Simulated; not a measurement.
What r²SCAN and CCSD(T) cost for B2OF

B2OF (SMILES FB1[B+]O1) has 4 atoms, and is taken here with a charge of +1 and with spin multiplicity 1. A run at the CCSD(T)/def2-TZVPP level (124 basis functions) needed 16 s, on 1 thread of an Arm Neoverse V2. Every run below took under a minute.

Neighbour distances: B–F 1.24 Å, B–O 1.26 to 1.51 Å, B–B 1.54 Å. Single points, run with an electronic-structure code. Hardware for each run: 1 thread of an Arm Neoverse N1.

Method     Basis                    Energy (hartree)  HOMO–LUMO gap (eV)  Wall time  Notes
r²SCAN-D4  def2-SVP (56 functions)  −224.14490        4.00                1.7 s      no search from other starts
HF         STO-3G (20 functions)    −220.37467        –                   0.14 s

No cost ratio is given, since the runs differ in settings.

Another geometry was used too. Neighbour distances: B–F 1.24 Å, B–O 1.27 to 1.48 Å, B–B 1.62 Å. Single point, computed with an electronic-structure code. Settings: def2-TZVPP (124 functions). CCSD(T) (4 frozen orbitals) took 16 s on 1 thread of an Arm Neoverse V2. Result: energy −224.12043 hartree, correlation energy −0.66476 hartree.

The CCSD(T)/def2-TZVPP run was launched with:
    dft run input.yaml --threads 1 --pin off --max-ram 2610MiB --events-out events.jsonl --progress --plain --runs-dir runs

Times are wall-clock times, each measured once on a host shared with other jobs, which makes it rough. The times of the program are those of a development build of December 2026. Unless noted, its times include a search for a lower state from other starts. Results belong to these settings; their convergence is not shown here.
